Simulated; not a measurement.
C5H8BN: results and run times by method

C5H8BN (SMILES BC1CCC1C#N) has 15 atoms, and is taken here as neutral and with spin multiplicity 1. A run at the CCSD(T)/def2-SVP level (138 basis functions) finished in 17 s, on 2 threads of an Intel Xeon 6975P-C (Granite Rapids). Every run below took under a minute.

Neighbour distances include: C–N 1.16 Å, C–C 1.46 to 1.57 Å, B–C 1.55 Å, C–H 1.10 to 1.11 Å. Single points, run with an electronic-structure code. Each run used 2 threads of an Intel Xeon 6975P-C (Granite Rapids).

Method   Basis                       Energy (hartree)  Correlation energy (hartree)  Wall time  Notes
MP2      def2-TZVPP (329 functions)  −274.27612        −1.10375                      11 s       7 frozen orbitals
CCSD(T)  def2-SVP (138 functions)    −273.87626        −1.00605                      17 s       7 frozen orbitals

No cost ratio is given, since the runs differ in settings.

Another geometry was used too. Neighbour distances include: C–N 1.14 Å, C–C 1.43 to 1.56 Å, B–C 1.57 Å, C–H 1.09 to 1.10 Å. Single point, run with an electronic-structure code. Settings: def2-SVP (138 functions); no search from other starts. r²SCAN-D4 took 1.3 s on 2 threads of an Intel Xeon 6975P-C (Granite Rapids). Result: energy −274.49566 hartree, HOMO–LUMO gap 5.36 eV.

The CCSD(T)/def2-SVP run was launched with:
    dft run input.yaml --threads 2 --pin off --max-ram 5220MiB --events-out events.jsonl --progress --plain --runs-dir runs

Each time is the wall time of a single run on a shared host, where other jobs can slow it. The times of the program are those of a development build of December 2026. Unless noted, its times include a search for a lower state from other starts. The results hold for the settings shown, and need not be converged.
